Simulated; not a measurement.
# C5H2ClNO: results and run times by method

C5H2ClNO (SMILES C#Cc1ocnc1Cl) has 10 atoms, and is taken here as neutral and with spin multiplicity 3, which need not be its ground state. A run at the PBE0/def2-SVPD level (186 basis functions) needed 13 s, on 2 threads of an Arm Neoverse V1. Every run below took under a minute.

Neighbour distances include: C–Cl 1.70 Å, C–O 1.34 to 1.37 Å, C–N 1.29 to 1.36 Å, C–C 1.21 to 1.41 Å. Single point, run with an electronic-structure code. Settings: def2-SVPD (186 functions); unrestricted. PBE0 took 13 s on 2 threads of an Arm Neoverse V1. Result: energy −780.82287 hartree.

Another geometry was used too. Neighbour distances include: C–Cl 1.69 Å, C–O 1.33 to 1.36 Å, C–N 1.29 to 1.36 Å, C–C 1.20 to 1.40 Å. Single point, run with an electronic-structure code. Settings: def2-SVP (126 functions); unrestricted; no search from other starts. r²SCAN-D4 took 4.5 s on 2 threads of an Intel Xeon at 2.7 GHz. Result: energy −781.11302 hartree.

The PBE0/def2-SVPD run was launched with `dft run input.yaml --threads 2 --pin off --max-ram 5220MiB --events-out events.jsonl --progress --plain --runs-dir runs`.

Each time is the wall time of a single run on a shared host, where other jobs can slow it. The program was a development build of December 2026, and later builds may differ in speed. Unless noted, its times include a search for a lower state from other starts. The results hold for the settings shown, and need not be converged.
